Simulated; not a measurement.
# CSSb at 3 levels of theory: results, times and hardware

CSSb (SMILES [S-][C]#[Sb]) has 3 atoms, and is taken here with a charge of −1 and with spin multiplicity 1. A run at the CCSD(T)/def2-TZVPPD level (144 basis functions) needed 32 s, on 1 thread of an Arm Neoverse V2.

Neighbour distances: C–Sb 1.94 Å, C–S 1.62 Å. Single points, run with an electronic-structure code. Settings: core potential. Each one ran with 1 thread of an Arm Neoverse V2.
- PBE0 (def2-TZVPD, 139 functions; also forces): 4.2 s; energy −676.42228 hartree, HOMO–LUMO gap 3.78 eV
- CCSD(T) (def2-TZVPPD, 144 functions; 10 frozen orbitals): 32 s; energy −675.39455 hartree, correlation energy −0.72576 hartree

No ratio is drawn from the two times, since the runs differ in settings.

Another geometry was used too. Neighbour distances: C–Sb 1.87 Å, C–S 1.61 Å. Single point, computed with an electronic-structure code. Settings: def2-SVPD (79 functions); no search from other starts; core potential. r²SCAN-D4 took 2.2 s on 1 thread of an Arm Neoverse V2. Result: energy −676.46731 hartree.

The CCSD(T)/def2-TZVPPD run was launched with `dft run input.yaml --threads 1 --pin off --max-ram 2610MiB --events-out events.jsonl --progress --plain --runs-dir runs`.

Each time is the wall time of a single run on a host shared with other jobs, which makes it rough. The program was a development build of December 2026, and later builds may differ in speed. Unless noted, its times include a search for a lower state from other starts. Results belong to these settings; their convergence is not shown here.
